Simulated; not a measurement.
# C3H7BOSi at 2 levels of theory: results, times and hardware

C3H7BOSi (SMILES CC#CB(O)[SiH3]) has 13 atoms, and is taken here as neutral and with spin multiplicity 3, which need not be its ground state. A run at the B3LYP5/aug-pcseg-2 level (441 basis functions) finished in 31 s, on 4 threads of an Intel Xeon 6975P-C (Granite Rapids).

Neighbour distances include: B–Si 2.03 Å, B–O 1.36 Å, C–C 1.21 to 1.45 Å, B–C 1.52 Å. Single points, computed with an electronic-structure code. Settings: unrestricted. Hardware for each run: 4 threads of an Intel Xeon 6975P-C (Granite Rapids).

| Method | Basis | Energy (hartree) | Wall time |
| --- | --- | --- | --- |
| RPBE | ANO-RCC-VTZP (282 functions) | −508.75191 | 14 s |
| B3LYP5 | aug-pcseg-2 (441 functions) | −507.88246 | 31 s |

No cost ratio is given, since the runs differ in settings.

The B3LYP5/aug-pcseg-2 run was launched with `dft run in.yaml --threads 4 --pin off --events-out ev --progress --plain --max-ram 10444MiB`.

Times are wall-clock times, each measured once on a host shared with other jobs, which makes it rough. The program was a development build of December 2026, and later builds may differ in speed. Unless noted, its times include a search for a lower state from other starts. The results hold for the settings shown, and need not be converged.
